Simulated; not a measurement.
# ZnS at 3 levels of theory: results, times and hardware

The system is a crystal of composition ZnS. A run at the HSE06 level (6 atoms, 3×3×6 k mesh) took 16 min, on 1 thread of an Arm Neoverse V1.

Cell: 6 atoms, space group P3_221, edges of 6.077, 6.077 and 3.700 Å, angles of 90°, 90° and 120°, 19.72 Å³ per atom. Single points, run with an electronic-structure code. Settings: no spin polarisation. Each run used 1 thread of an Arm Neoverse V1.
- PBE (plane waves to 420 eV with PAW; 6×6×8 mesh; also forces, stress, bands on a path, DOS, Bader charges, populations and fields on a grid): 3.1 min; gap 1.90 eV, pressure 0.0 GPa, largest force 0.009 eV/Å
- r²SCAN (plane waves to 500 eV with PAW; 6×6×8 mesh; started from an earlier run; also analysis of states): 50 s; gap 2.47 eV
- HSE06 (plane waves to 420 eV with PAW; 3×3×6 mesh; also forces, stress, bands on a path, DOS, populations and fields on a grid): 16 min; gap 3.10 eV, pressure −0.9 GPa, largest force 0.007 eV/Å

No ratio to PBE is drawn for r²SCAN or HSE06, since the runs differ in settings.

The HSE06 run was launched with `dft run input.yaml --threads 1 --pin off --max-ram 2560MiB --backend cpu --events-out ev --progress --plain --runs-dir out`.

Each time is the wall time of a single run on a host shared with other jobs, which makes it rough. The times of the program are those of a development build of December 2026. Gaps are read on the k mesh, which can miss the band edges. The results hold for the settings shown, and need not be converged.
